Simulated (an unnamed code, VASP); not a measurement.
What r²SCAN cost for RbSeBr3

The system is a crystal of composition RbSeBr3. A relaxation of cell and atoms at the r²SCAN+rVV10 level (10 atoms, 4×4×4 k mesh) finished in 5.6 min in the unnamed code, on 4 threads of an Intel Xeon at 2.5 GHz (Skylake/Cascade Lake).

Starting cell: 10 atoms, space group R-3, edges of 8.193 Å, angles of 56.2°, 35.47 Å³ per atom. Relaxation of cell and atoms, computed with the unnamed code. Settings: plane waves to 500 eV with PAW; a 4×4×4 k mesh; no spin polarisation. r²SCAN+rVV10 took 5.6 min on 4 threads of an Intel Xeon at 2.5 GHz (Skylake/Cascade Lake). Result: relaxed volume 35.36 Å³/atom, gap 1.45 eV.

The cell is the same as at the start above. Single point with forces and stress, computed with VASP 6.6.1. Settings: plane waves to 500 eV with PAW (Br, Rb_sv, Se); a 4×4×4 k mesh; no spin polarisation; PBEsol. Result: gap 1.16 eV, pressure 0.0 GPa, largest force 0.008 eV/Å.

The r²SCAN+rVV10 run was launched with:
    dft run input.yaml --threads 4 --pin off --max-ram 4608MiB --backend cpu --events-out ev --progress --plain --runs-dir out

Times are wall-clock times, each measured once on a host shared with other jobs, which makes it rough. The times of the unnamed code are those of a development build of December 2026. Gaps are read on the k mesh, which can miss the band edges. The results hold for the settings shown, and need not be converged.
